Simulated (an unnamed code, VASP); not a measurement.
# The cost of calculations on KSi2Sb3

The system is a crystal of composition KSi2Sb3. A relaxation of cell and atoms at the r²SCAN+rVV10 level (6 atoms, 6×6×6 k mesh) took 29 min in VASP, with 1 MPI rank on an AMD EPYC (Zen 5).

Starting cell: 6 atoms, space group P6/mmm, edges of 7.159, 7.159 and 3.728 Å, angles of 90°, 90° and 120°, 27.58 Å³ per atom. Relaxation of cell and atoms, run with VASP 6.6.1. Settings: plane waves to 550 eV with PAW (K_sv, Sb, Si); a 6×6×6 k mesh; no spin polarisation. r²SCAN+rVV10 took 29 min with 1 MPI rank on an AMD EPYC (Zen 5). Result: relaxed volume 27.95 Å³/atom, no gap.

The time of r²SCAN+rVV10 includes a first relaxation with PBE, which took 2.6 min.

Starting cell: 6 atoms, space group P6/mmm, edges of 5.451, 5.451 and 6.216 Å, angles of 90°, 90° and 120°, 26.66 Å³ per atom. Relaxation of cell and atoms, computed with the unnamed code. Further output: fields on a grid. Settings: plane waves to 420 eV with PAW; a 12×12×6 k mesh; no spin polarisation; PBE. Result: relaxed volume 26.81 Å³/atom, no gap.

Each step of the r²SCAN+rVV10 run was launched with `mpirun -np 1 vasp_std > vasp.out`.

Each time is the wall time of a single run on a host shared with other jobs, which makes it rough. Results belong to these settings; their convergence is not shown here.
